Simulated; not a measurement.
# What PBEsol and r²SCAN cost for K2PdF4

The system is a crystal of composition K2PdF4. A relaxation of cell and atoms at the r²SCAN+rVV10 level (7 atoms, 8×8×8 k mesh) took 77 s, on 4 threads of an Arm Neoverse V2. Every run below took under five minutes.

Starting cell: 7 atoms, space group I4/mmm, edges of 7.060 Å, angles of 144.4°, 144.4° and 51.2°, 16.95 Å³ per atom. Relaxation of cell and atoms, computed with an electronic-structure code. Further output: fields on a grid. Settings: plane waves to 500 eV with PAW; an 8×8×8 k mesh; no spin polarisation. r²SCAN+rVV10 took 77 s on 4 threads of an Arm Neoverse V2. Result: relaxed volume 16.74 Å³/atom, no gap.

Starting cell: 7 atoms, space group I-42m, edges of 6.096 Å, angles of 132.9°, 132.9° and 68.8°, 17.05 Å³ per atom. Relaxation of cell and atoms, run with an electronic-structure code. Further output: fields on a grid. Settings: plane waves to 420 eV with PAW; a 6×6×6 k mesh; no spin polarisation. PBEsol took 74 s on 4 threads of an Arm Neoverse V2. Result: relaxed volume 18.32 Å³/atom, gap 2.16 eV.

The r²SCAN+rVV10 run was launched with `dft run input.yaml --threads 4 --pin off --max-ram 4608MiB --backend cpu --events-out ev --progress --plain --runs-dir out`.

Each time is the wall time of a single run on a shared host, where other jobs can slow it. The program was a development build of December 2026, and later builds may differ in speed. Gaps are read on the k mesh, which can miss the band edges. The results hold for the settings shown, and need not be converged.
